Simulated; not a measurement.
# What PBEsol and r²SCAN cost for PbS2

The system is a crystal of composition PbS2. A relaxation of cell and atoms at the r²SCAN level (6 atoms, 6×6×6 k mesh) took 4.0 min, on 1 thread of an Arm Neoverse V2. Every run below took under five minutes.

Starting cell: 6 atoms, space group I-42d, edges of 6.574 Å, angles of 123.5°, 123.5° and 84°, 31.52 Å³ per atom. Relaxation of cell and atoms, run with an electronic-structure code. Settings: plane waves to 500 eV with PAW; a 6×6×6 k mesh; no spin polarisation. r²SCAN took 4.0 min on 1 thread of an Arm Neoverse V2. Result: relaxed volume 29.98 Å³/atom, gap 0.98 eV.

Starting cell: 6 atoms, space group I-42d, edges of 6.208 Å, angles of 123.4°, 123.4° and 84.2°, 26.59 Å³ per atom. Relaxation of cell and atoms, run with an electronic-structure code. Settings: plane waves to 420 eV with PAW; a 6×6×6 k mesh; no spin polarisation. PBEsol took 13 s on 1 thread of an AMD EPYC 9R45 (Zen 5). Result: relaxed volume 30.47 Å³/atom, gap 0.87 eV.

The r²SCAN run was launched with `dft run input.yaml --threads 1 --pin off --max-ram 2560MiB --backend cpu --events-out ev --progress --plain --runs-dir out`.

Each time is the wall time of a single run on a host shared with other jobs, which makes it rough. The times of the program are those of a development build of December 2026. Gaps are read on the k mesh, which can miss the band edges. Results belong to these settings; their convergence is not shown here.
